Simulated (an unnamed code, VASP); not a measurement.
# SrCaAl4 at 2 levels of theory: results, times and hardware

The system is a crystal of composition SrCaAl4. A run at the r²SCAN level (6 atoms, 5×5×5 k mesh) finished in 5.1 min in VASP, with 1 MPI rank on an AMD EPYC 9R45 (Zen 5).

Cell: 6 atoms, space group F-43m, edges of 5.749 Å, angles of 60°, 22.39 Å³ per atom. Single point with forces, stress and fields on a grid, computed with VASP 6.6.1. Settings: plane waves to 520 eV with PAW (Al, Ca_sv, Sr_sv); a 5×5×5 k mesh; no spin polarisation. r²SCAN took 5.1 min with 1 MPI rank on an AMD EPYC 9R45 (Zen 5). Result: no gap, pressure 0.0 GPa.

The time of r²SCAN includes a first step with PBE, which took 52 s. A busy host probably lengthened the run of r²SCAN.

Another cell: 6 atoms, space group F-43m, edges of 5.752 Å, angles of 60°, 22.43 Å³ per atom. Single point with forces, stress, Bader charges and fields on a grid, run with the unnamed code. Settings: plane waves to 420 eV with PAW; an 8×8×8 k mesh; no spin polarisation; PBEsol. Result: no gap, pressure −1.1 GPa, largest force 0.008 eV/Å.

Each step of the r²SCAN run was launched with `mpirun -np 1 vasp_std > vasp.out`.

Times are wall-clock times, each measured once on a host shared with other jobs, which makes it rough. The unnamed code was a development build of December 2026. The results hold for the settings shown, and need not be converged.
